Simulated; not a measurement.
# CH5BO2Te: results and run times by method

CH5BO2Te (SMILES C[Te]B(O)O) has 10 atoms, and is taken here as neutral and with spin multiplicity 1. A run at the CCSD(T)/def2-SVP level (107 basis functions) needed 1.9 min, on 1 thread of an Arm Neoverse V1.

Neighbour distances include: C–Te 2.14 Å, B–Te 2.18 Å, B–O 1.36 Å, O–H 0.96 Å. Single points, computed with an electronic-structure code. Settings: def2-SVP (107 functions); core potential. Each one ran with 1 thread of an Arm Neoverse V1.

| Method | Energy (hartree) | Correlation energy (hartree) | HOMO–LUMO gap (eV) | Wall time | Notes |
| --- | --- | --- | --- | --- | --- |
| BLYP | −484.25921 | – | 3.78 | 13 s |  |
| PBE | −484.11908 | – | 3.87 | 12 s |  |
| r²SCAN | −484.37182 | – | 4.38 | 23 s |  |
| HF | −482.13732 | – | 11.27 | 6.6 s |  |
| B3LYP | −484.47579 | – | 5.30 | 17 s |  |
| BHLYP | −484.21173 | – | 7.54 | 17 s |  |
| PBE0 | −484.15327 | – | 5.77 | 16 s |  |
| MP2 | −482.85619 | −0.71887 | – | 7.8 s | 8 frozen orbitals |
| CCSD(T) | −482.91439 | −0.77708 | – | 1.9 min | 8 frozen orbitals |

With matching settings and hardware, r²SCAN took about 1.9 times as long as PBE, PBE0 about 1.3 times and MP2 about 0.63 times. A ratio under one can come from fewer iterations or a quieter host. No ratio to PBE is drawn for CCSD(T), since the runs differ in settings. MP2 gives 93 % of the correlation energy of CCSD(T).

The CCSD(T) run was launched with `dft run input.yaml --threads 1 --pin off --max-ram 2610MiB --events-out events.jsonl --progress --plain --runs-dir runs`.

Each time is the wall time of a single run on a host shared with other jobs, which makes it rough. The program was a development build of December 2026, and later builds may differ in speed. Unless noted, its times include a search for a lower state from other starts. The results hold for the settings shown, and need not be converged.
